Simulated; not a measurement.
# C3H8O2Si2: results and run times by method

C3H8O2Si2 (SMILES O[SiH]1C=C[SiH2]OC1) has 15 atoms, and is taken here as neutral and with spin multiplicity 1. A run at the CCSD(T)/def2-SVP level (146 basis functions) finished in 16 s, on 4 threads of an AMD EPYC 9R14 (Zen 4). Every run below took under a minute.

Neighbour distances include: Si–O 1.67 Å, Si–C 1.87 to 1.90 Å, C–O 1.43 Å, C–C 1.35 Å. Single points, run with an electronic-structure code. Each run used 4 threads of an AMD EPYC 9R14 (Zen 4).

| Method | Basis | Energy (hartree) | Correlation energy (hartree) | Wall time | Notes |
| --- | --- | --- | --- | --- | --- |
| MP2 | def2-TZVPP (351 functions) | −847.25392 | −1.19397 | 6.6 s | 15 frozen orbitals |
| CCSD(T) | def2-SVP (146 functions) | −846.57174 | −1.04702 | 16 s | 15 frozen orbitals |

No cost ratio is given, since the runs differ in settings.

Another geometry was used too. Neighbour distances include: Si–O 1.62 to 1.63 Å, Si–C 1.88 to 1.91 Å, C–O 1.41 Å, C–C 1.33 Å. Single point, computed with an electronic-structure code. Settings: def2-SVP (146 functions); no search from other starts. r²SCAN-D4 took 1.3 s on 4 threads of an AMD EPYC 9R14 (Zen 4). Result: energy −848.02737 hartree.

The CCSD(T)/def2-SVP run was launched with `dft run input.yaml --threads 4 --pin off --max-ram 7830MiB --events-out events.jsonl --progress --plain --runs-dir runs`.

Times are wall-clock times, each measured once on a shared host, where other jobs can slow it. The times of the program are those of a development build of December 2026. Unless noted, its times include a search for a lower state from other starts. The results hold for the settings shown, and need not be converged.
